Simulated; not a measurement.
# Ga35GeN36 at 3 levels of theory: results, times and hardware

The system is a supercell of composition Ga35GeN36 with a charge of −1 per cell. A run at the HSE06 level (72 atoms, 1×1×1 shifted k mesh) finished in 16 s, on one NVIDIA H100 GPU and 4 threads of an AMD EPYC 7R13 (Zen 3), building on an earlier run.

Cell: 72 atoms, edges of 9.656, 9.656 and 10.487 Å, angles of 90°, 90° and 120°, 11.76 Å³ per atom. Single points with forces, computed with an electronic-structure code. Settings: no spin polarisation. Hardware for each run: one NVIDIA H100 GPU and 4 threads of an AMD EPYC 7R13 (Zen 3).

| Method | Basis | k mesh | Gap (eV) | Largest force (eV/Å) | Wall time | Notes |
| --- | --- | --- | --- | --- | --- | --- |
| PBE | PAW (an earlier set), 420 eV | 2×2×2 shifted | 0.59 | 0.130 | 6.0 s | started from an earlier run; also populations and analysis of states |
| r²SCAN | PAW (an earlier set), 500 eV | 2×2×2 shifted | 0.63 | 0.208 | 3.7 s |  |
| HSE06 | PAW (an earlier set), 420 eV | 1×1×1 shifted | 0.95 | 0.167 | 16 s | started from an earlier run; also populations and analysis of states |

No ratio to PBE is drawn for r²SCAN or HSE06, since the runs differ in settings. At one k point in this cell, the results of HSE06 may be off.

Each time is the wall time of a single run on a shared host, where other jobs can slow it. Other jobs may have used the GPU too. The times of the program are those of a development build of December 2026. Gaps lie between the cell's highest filled and lowest empty level on the k mesh. The 1×1×1 mesh is coarse, and a denser one would cost more. Results belong to these settings; their convergence is not shown here.
